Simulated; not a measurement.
# The cost of calculations on C6H7NO2

C6H7NO2 (SMILES C=Cc1nc(OC)co1) has 16 atoms, and is taken here as neutral and with spin multiplicity 1. A run at the CCSD(T)/def2-SVP level (161 basis functions) finished in 3.2 min, on 2 threads of an Intel Xeon at 2.5 GHz (Skylake/Cascade Lake). Every run below took under five minutes.

Neighbour distances: C–O 1.34 to 1.42 Å, C–N 1.31 to 1.37 Å, C–C 1.34 to 1.45 Å, C–H 1.08 to 1.10 Å. Single points, run with an electronic-structure code. Hardware for each run: 2 threads of an Intel Xeon at 2.5 GHz (Skylake/Cascade Lake).

| Method | Basis | Energy (hartree) | Correlation energy (hartree) | Wall time | Notes |
| --- | --- | --- | --- | --- | --- |
| MP2 | def2-TZVPP (377 functions) | −437.19060 | −1.61757 | 64 s | 9 frozen orbitals |
| CCSD(T) | def2-SVP (161 functions) | −436.48747 | −1.41411 | 3.2 min | 9 frozen orbitals |

No ratio is drawn from the two times, since the runs differ in settings.

Another geometry was used too. Neighbour distances: C–O 1.34 to 1.42 Å, C–N 1.31 to 1.36 Å, C–C 1.33 to 1.44 Å, C–H 1.07 to 1.09 Å. Single point, run with an electronic-structure code. Settings: def2-SVP (161 functions); no search from other starts. r²SCAN-D4 took 1.9 s on 2 threads of an Intel Xeon 6975P-C (Granite Rapids). Result: energy −437.43994 hartree, HOMO–LUMO gap 3.27 eV.

The CCSD(T)/def2-SVP run was launched with `dft run input.yaml --threads 2 --pin off --max-ram 5220MiB --events-out events.jsonl --progress --plain --runs-dir runs`.

Times are wall-clock times, each measured once on a host shared with other jobs, which makes it rough. The program was a development build of December 2026, and later builds may differ in speed. Unless noted, its times include a search for a lower state from other starts. Results belong to these settings; their convergence is not shown here.
